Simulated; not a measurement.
# Timings for C4H5OP: r²SCAN, CCSD(T) and more

C4H5OP (SMILES Pc1ccoc1) has 11 atoms, and is taken here as neutral and with spin multiplicity 1. A run at the CCSD(T)/def2-SVP level (113 basis functions) finished in 17 s, on 2 threads of an Intel Xeon at 2.7 GHz. Every run below took under a minute.

Neighbour distances include: C–P 1.83 Å, C–O 1.36 Å, C–C 1.37 to 1.44 Å, P–H 1.43 Å. Single points, computed with an electronic-structure code. Hardware for each run: 2 threads of an Intel Xeon at 2.7 GHz.

| Method | Basis | Energy (hartree) | Correlation energy (hartree) | Wall time | Notes |
| --- | --- | --- | --- | --- | --- |
| MP2 | def2-TZVPP (267 functions) | −571.05650 | −1.01886 | 13 s | 10 frozen orbitals |
| CCSD(T) | def2-SVP (113 functions) | −570.56107 | −0.90208 | 17 s | 10 frozen orbitals |

No ratio is drawn from the two times, since the runs differ in settings.

Another geometry was used too. Neighbour distances include: C–P 1.81 Å, C–O 1.34 Å, C–C 1.36 to 1.42 Å, P–H 1.39 to 1.40 Å. Single point, run with an electronic-structure code. Settings: def2-SVP (113 functions); no search from other starts. r²SCAN-D4 took 2.3 s on 2 threads of an Intel Xeon at 2.7 GHz. Result: energy −571.53898 hartree.

The CCSD(T)/def2-SVP run was launched with `dft run input.yaml --threads 2 --pin off --max-ram 4350MiB --events-out events.jsonl --progress --plain --runs-dir runs`.

Each time is the wall time of a single run on a shared host, where other jobs can slow it. The program was a development build of December 2026, and later builds may differ in speed. Unless noted, its times include a search for a lower state from other starts. Results belong to these settings; their convergence is not shown here.
